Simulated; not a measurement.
# Timings for Ta2C: PBE and r²SCAN

The system is a crystal of composition Ta2C. A relaxation of cell and atoms at the r²SCAN level (6 atoms, 6×6×4 k mesh) finished in 2.3 min, on 1 thread of an Arm Neoverse V1. Every run below took under five minutes.

Starting cell: 6 atoms, space group P4/nmm, edges of 3.736, 3.736 and 5.701 Å, angles of 90°, 13.26 Å³ per atom. Relaxations of cell and atoms, computed with an electronic-structure code. Settings: a 6×6×4 k mesh; no spin polarisation.

| Method | Basis | Relaxed volume (Å³/atom) | Gap (eV) | Wall time | Hardware |
| --- | --- | --- | --- | --- | --- |
| PBE | PAW, 420 eV | 13.53 | none | 77 s | 1 thread, Intel Xeon Platinum 8259CL (Cascade Lake) |
| r²SCAN | PAW, 500 eV | 13.32 | none | 2.3 min | 1 thread, Arm Neoverse V1 |

No ratio is drawn from the two times, since the runs differ in hardware and settings.

The r²SCAN run was launched with `dft run input.yaml --threads 1 --pin off --max-ram 3072MiB --backend cpu --events-out ev --progress --plain --runs-dir out`.

Times are wall-clock times, each measured once on a shared host, where other jobs can slow it. The program was a development build of December 2026, and later builds may differ in speed. The results hold for the settings shown, and need not be converged.
